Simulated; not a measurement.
What HF and r²SCAN cost for CH4SeSi2

CH4SeSi2 (SMILES C1[Si-]2[SiH2][Se+]12) has 8 atoms, and is taken here as neutral and with spin multiplicity 1. A run at the r²SCAN-D4/def2-SVP level (102 basis functions) needed 2.9 s, on 1 thread of an Intel Xeon Platinum 8375C (Ice Lake). Every run below took under ten seconds.

Neighbour distances include: Si–Se 2.39 to 2.67 Å, C–Se 1.99 Å, Si–Si 2.32 Å, Si–C 1.93 Å. Single points, run with an electronic-structure code. Hardware for each run: 1 thread of an Intel Xeon Platinum 8375C (Ice Lake).

Method     Basis                     Energy (hartree)  Wall time  Notes
r²SCAN-D4  def2-SVP (102 functions)  −3020.43184       2.9 s      no search from other starts
HF         STO-3G (45 functions)     −2984.46540       0.59 s

No ratio is drawn from the two times, since the runs differ in settings.

The r²SCAN-D4/def2-SVP run was launched with:
    dft run input.yaml --threads 1 --pin off --max-ram 2610MiB --events-out events.jsonl --progress --plain --runs-dir runs

Times are wall-clock times, each measured once on a host shared with other jobs, which makes it rough. The times of the program are those of a development build of December 2026. Unless noted, its times include a search for a lower state from other starts. Results belong to these settings; their convergence is not shown here.
